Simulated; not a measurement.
# Timings for CH5AlSn: PBE0 and CCSD(T)

CH5AlSn has 8 atoms, and is taken here as neutral and with spin multiplicity 1. A run at the CCSD(T)/def2-TZVP level (148 basis functions) finished in 56 s, on 1 thread of an Arm Neoverse V2. Every run below took under a minute.

Neighbour distances include: Al–Sn 2.50 Å, Al–C 1.96 Å, Sn–H 1.95 Å, Al–H 1.83 Å. Single points, computed with an electronic-structure code. Settings: core potential. Hardware for each run: 1 thread of an Arm Neoverse V2.

| Method | Basis | Energy (hartree) | Correlation energy (hartree) | HOMO–LUMO gap (eV) | Dipole (D) | Wall time | Notes |
| --- | --- | --- | --- | --- | --- | --- | --- |
| PBE0 | def2-TZVPD (181 functions) | −497.69396 | – | 4.28 | 0.77 | 11 s | also forces |
| CCSD(T) | def2-TZVP (148 functions) | −496.66283 | −0.62246 | – | – | 56 s | 10 frozen orbitals |

No cost ratio is given, since the runs differ in settings.

The CCSD(T)/def2-TZVP run was launched with `dft run input.yaml --threads 1 --pin off --max-ram 2610MiB --events-out events.jsonl --progress --plain --runs-dir runs`.

Each time is the wall time of a single run on a shared host, where other jobs can slow it. The program was a development build of December 2026, and later builds may differ in speed. Unless noted, its times include a search for a lower state from other starts. The results hold for the settings shown, and need not be converged.
